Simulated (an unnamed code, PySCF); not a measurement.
# What CCSD(T) cost for CH10N2OSi2

CH10N2OSi2 (SMILES C[Si](N)(N)O[SiH3]) has 16 atoms, and is taken here as neutral and with spin multiplicity 1. A run at the CCSD(T)/def2-SVP level (142 basis functions) finished in 27 s in the unnamed code, on 4 threads of an Arm Neoverse V1.

Neighbour distances include: Si–O 1.67 to 1.70 Å, Si–N 1.73 Å, Si–C 1.88 Å, Si–H 1.50 to 1.51 Å. Single points, run with the unnamed code. Each run used 4 threads of an Arm Neoverse V1.

| Method | Basis | Energy (hartree) | Correlation energy (hartree) | HOMO–LUMO gap (eV) | Dipole (D) | Wall time | Notes |
| --- | --- | --- | --- | --- | --- | --- | --- |
| PBE0 | def2-SVPD (211 functions) | −807.16187 | – | 7.47 | 1.10 | 6.9 s | also forces |
| MP2 | def2-TZVPP (348 functions) | −806.71745 | −1.09251 | – | – | 12 s | 14 frozen orbitals |
| CCSD(T) | def2-SVP (142 functions) | −806.08611 | −0.95674 | – | – | 27 s | 14 frozen orbitals |

No ratio to PBE0/def2-SVPD is drawn for MP2/def2-TZVPP or CCSD(T)/def2-SVP, since the runs differ in settings.

Another geometry was used too. Neighbour distances include: Si–O 1.61 to 1.64 Å, Si–N 1.72 to 1.73 Å, Si–C 1.89 Å, Si–H 1.46 Å. NMR calculations with field gradients, computed with PySCF 2.14.0 (with in-house routines). Settings: density fitting. Hardware for each run: 1 thread of an Arm Neoverse N1.

| Method | Basis | Mean C shielding (ppm) | Mean H shielding (ppm) | HOMO–LUMO gap (eV) | Notes |
| --- | --- | --- | --- | --- | --- |
| HCTH407 | pcseg-1 (142 functions) | 193.9 | 30.10 | 5.27 |  |
| PBE0 | pcSseg-1 (166 functions) | 189.1 | 29.99 | 7.66 | also fields on a grid |

Neighbour distances include: Si–O 1.61 to 1.64 Å, Si–N 1.72 to 1.73 Å, Si–C 1.89 Å, Si–H 1.46 Å. Single point, run with the unnamed code. Settings: def2-SVP (142 functions); no search from other starts. r²SCAN-D4 took 2.3 s on 4 threads of an Arm Neoverse V1. Result: energy −807.45630 hartree.

The CCSD(T)/def2-SVP run was launched with `dft run input.yaml --threads 4 --pin off --max-ram 7830MiB --events-out events.jsonl --progress --plain --runs-dir runs`.

Times are wall-clock times, each measured once on a host shared with other jobs, which makes it rough. The times of the unnamed code are those of a development build of December 2026. Unless noted, its times include a search for a lower state from other starts. The results hold for the settings shown, and need not be converged.
